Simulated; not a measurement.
# The cost of calculations on AlSn2H7

AlSn2H7 has 10 atoms, and is taken here as neutral and with spin multiplicity 1. A run at the r²SCAN-D4/def2-SVP level (105 basis functions) needed 2.4 s, on 2 threads of an Arm Neoverse V1.

Neighbour distances: Al–Sn 2.86 to 2.93 Å, Sn–H 1.82 to 2.07 Å, Al–H 1.57 to 1.81 Å. Single points, computed with an electronic-structure code. Each run used 2 threads of an Arm Neoverse V1.
- r²SCAN-D4 (def2-SVP, 105 functions; no search from other starts; core potential): 2.4 s; energy −675.18979 hartree
- HF (STO-3G, 70 functions): 0.95 s; energy −12169.47836 hartree

No cost ratio is given, since the runs differ in settings.

The r²SCAN-D4/def2-SVP run was launched with `dft run input.yaml --threads 2 --pin off --max-ram 4350MiB --events-out events.jsonl --progress --plain --runs-dir runs`.

Times are wall-clock times, each measured once on a shared host, where other jobs can slow it. The times of the program are those of a development build of December 2026. Unless noted, its times include a search for a lower state from other starts. The results hold for the settings shown, and need not be converged.
